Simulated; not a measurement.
Timings for SbAs2P: PBE, CCSD(T) and more

SbAs2P has 4 atoms, and is taken here as neutral and with spin multiplicity 1. A run at the CCSD(T)/def2-TZVP level (183 basis functions) needed 73 s, on 4 threads of an Intel Xeon at 2.5 GHz, building on an earlier run. Every run below took under five minutes.

Neighbour distances: Sb–As 2.63 Å, Sb–P 2.55 Å, As–As 2.44 Å, As–P 2.35 Å. Single points, run with an electronic-structure code. Settings: def2-TZVP (183 functions); no search from other starts; core potential; started from an earlier run. Hardware for each run: 4 threads of an Intel Xeon at 2.5 GHz.

Method      Energy (hartree)  Correlation energy (hartree)  HOMO–LUMO gap (eV)  Wall time  Notes
PBE-D4      −5052.67448       –                             3.73                9.0 s
r²SCAN-D4   −5053.53620       –                             4.05                14 s
HF          −5048.48630       –                             9.77                9.0 s
r²SCAN0-D4  −5053.46838       –                             5.47                11 s
r²SCANh-D4  −5053.50842       –                             4.62                14 s
ωB97M-V     −5053.16931       –                             8.76                25 s
B2PLYP      −5052.40703       –                             –                   15 s       27 frozen orbitals
RPA@PBE     −5049.85305       −1.43260                      –                   20 s       27 frozen orbitals
CCSD(T)     −5049.52992       −1.04356                      –                   73 s       27 frozen orbitals

No ratio to PBE-D4 is drawn for the higher levels, because of a start from an earlier run.

The CCSD(T) run was launched with:
    dft run in.yaml --threads 4 --pin off --events-out ev --progress --plain --max-ram 3916MiB

Times are wall-clock times, each measured once on a host shared with other jobs, which makes it rough. The times of the program are those of a development build of December 2026. Results belong to these settings; their convergence is not shown here.
